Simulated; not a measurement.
# How long does r²SCAN take for C4H5NO?

C4H5NO (SMILES O=CC1=NCC1) has 11 atoms, and is taken here as neutral and with spin multiplicity 1. A run at the r²SCAN-D4/def2-SVP level (109 basis functions) finished in 1.1 s, on 2 threads of an Intel Xeon Platinum 8375C (Ice Lake). Every run below took under ten seconds.

Neighbour distances: C–O 1.20 Å, C–N 1.29 to 1.46 Å, C–C 1.47 to 1.55 Å, C–H 1.09 to 1.11 Å. Single points, computed with an electronic-structure code. Each run used 2 threads of an Intel Xeon Platinum 8375C (Ice Lake).

| Method | Basis | Energy (hartree) | Wall time | Notes |
| --- | --- | --- | --- | --- |
| r²SCAN-D4 | def2-SVP (109 functions) | −284.95550 | 1.1 s | no search from other starts |
| HF | STO-3G (35 functions) | −280.02158 | 0.18 s |  |

No cost ratio is given, since the runs differ in settings.

The r²SCAN-D4/def2-SVP run was launched with `dft run input.yaml --threads 2 --pin off --max-ram 4350MiB --events-out events.jsonl --progress --plain --runs-dir runs`.

Each time is the wall time of a single run on a host shared with other jobs, which makes it rough. The times of the program are those of a development build of December 2026. Unless noted, its times include a search for a lower state from other starts. The results hold for the settings shown, and need not be converged.
